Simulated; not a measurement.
# Timings for KAlO3: PBE and r²SCAN

The system is a crystal of composition KAlO3. A run at the r²SCAN level (10 atoms, 8×2×6 k mesh) took 6.0 min, on 1 thread of an Intel Xeon at 2.7 GHz. Every run below took under ten minutes.

Cell: 10 atoms, space group P2_1, edges of 3.111, 12.033 and 3.571 Å, angles of 90°, 95.9° and 90°, 13.30 Å³ per atom. Single points, run with an electronic-structure code. Settings: an 8×2×6 k mesh; no spin polarisation. Hardware for each run: 1 thread of an Intel Xeon at 2.7 GHz.

| Method | Basis | Gap (eV) | Pressure (GPa) | Largest force (eV/Å) | Wall time | Notes |
| --- | --- | --- | --- | --- | --- | --- |
| PBE | PAW, 420 eV | 3.04 | – | – | 26 s | started from an earlier run; also analysis of states |
| r²SCAN | PAW, 500 eV | 3.68 | −4.0 | 0.360 | 6.0 min | also forces, stress, bands on a path, DOS, Bader charges, populations and fields on a grid |

No cost ratio is given, since the runs differ in settings.

The r²SCAN run was launched with `dft run input.yaml --threads 1 --pin off --max-ram 2560MiB --backend cpu --events-out ev --progress --plain --runs-dir out`.

Times are wall-clock times, each measured once on a host shared with other jobs, which makes it rough. The program was a development build of December 2026, and later builds may differ in speed. Gaps are read on the k mesh, which can miss the band edges. Results belong to these settings; their convergence is not shown here.
